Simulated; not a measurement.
# What PBE and CCSD(T) cost for C3H12GaP

C3H12GaP has 17 atoms, and is taken here as neutral and with spin multiplicity 1. A run at the CCSD(T)/def2-SVP level (152 basis functions) finished in 36 s, on 4 threads of an Arm Neoverse V1, building on an earlier run. Every run below took under a minute.

Neighbour distances: Ga–P 2.45 Å, C–P 1.84 Å, Ga–H 1.59 Å, C–H 1.11 Å. Single points, computed with an electronic-structure code. Settings: no search from other starts. Hardware for each run: 4 threads of an Arm Neoverse V1.

| Method | Basis | Energy (hartree) | Correlation energy (hartree) | HOMO–LUMO gap (eV) | Dipole (D) | Wall time | Notes |
| --- | --- | --- | --- | --- | --- | --- | --- |
| PBE-D4 | def2-TZVP (250 functions) | −2387.18521 | – | 5.86 | 5.66 | 4.0 s | started from an earlier run; also forces |
| r²SCAN-D4 | def2-TZVP (250 functions) | −2387.69808 | – | 6.62 | – | 7.0 s | started from an earlier run |
| HF | STO-3G (54 functions) | −2357.03015 | – | 14.98 | – | 0.30 s |  |
| BHLYP-D4 | def2-TZVP (250 functions) | −2387.71262 | – | 9.57 | – | 5.5 s | started from an earlier run |
| PBE0-D4 | def2-TZVP (250 functions) | −2387.28392 | – | 7.82 | – | 5.5 s | started from an earlier run |
| r²SCANh-D4 | def2-TZVP (250 functions) | −2387.68200 | – | 7.38 | – | 8.0 s | started from an earlier run |
| MP2 | def2-TZVP (250 functions) | −2385.54969 | −0.91751 | – | – | 4.9 s | 17 frozen orbitals; started from an earlier run |
| CCSD(T) | def2-SVP (152 functions) | −2385.02853 | −0.89486 | – | – | 36 s | 17 frozen orbitals; started from an earlier run |

No ratio to PBE-D4/def2-TZVP is drawn for the higher levels, since the runs differ in settings.

The CCSD(T)/def2-SVP run was launched with `dft run in.yaml --threads 4 --pin off --events-out ev --progress --plain --max-ram 4787MiB`.

Times are wall-clock times, each measured once on a shared host, where other jobs can slow it. The program was a development build of December 2026, and later builds may differ in speed. Results belong to these settings; their convergence is not shown here.
